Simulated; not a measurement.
# The cost of calculations on C4H13B2N

C4H13B2N (SMILES BCBN(C)CC) has 20 atoms, and is taken here as neutral and with spin multiplicity 1. A run at the r²SCAN-D4/def2-SVP level (163 basis functions) took 4.2 s, on 2 threads of an Arm Neoverse V2. Every run below took under ten seconds.

Neighbour distances include: C–N 1.45 Å, C–C 1.53 Å, B–N 1.38 Å, B–C 1.55 to 1.61 Å. Single points, run with an electronic-structure code. Each run used 2 threads of an Arm Neoverse V2.

| Method | Basis | Energy (hartree) | Wall time | Notes |
| --- | --- | --- | --- | --- |
| r²SCAN-D4 | def2-SVP (163 functions) | −264.35129 | 4.2 s | no search from other starts |
| HF | STO-3G (48 functions) | −259.73659 | 0.32 s |  |

No cost ratio is given, since the runs differ in settings.

The r²SCAN-D4/def2-SVP run was launched with `dft run input.yaml --threads 2 --pin off --max-ram 5220MiB --events-out events.jsonl --progress --plain --runs-dir runs`.

Each time is the wall time of a single run on a shared host, where other jobs can slow it. The program was a development build of December 2026, and later builds may differ in speed. Unless noted, its times include a search for a lower state from other starts. The results hold for the settings shown, and need not be converged.
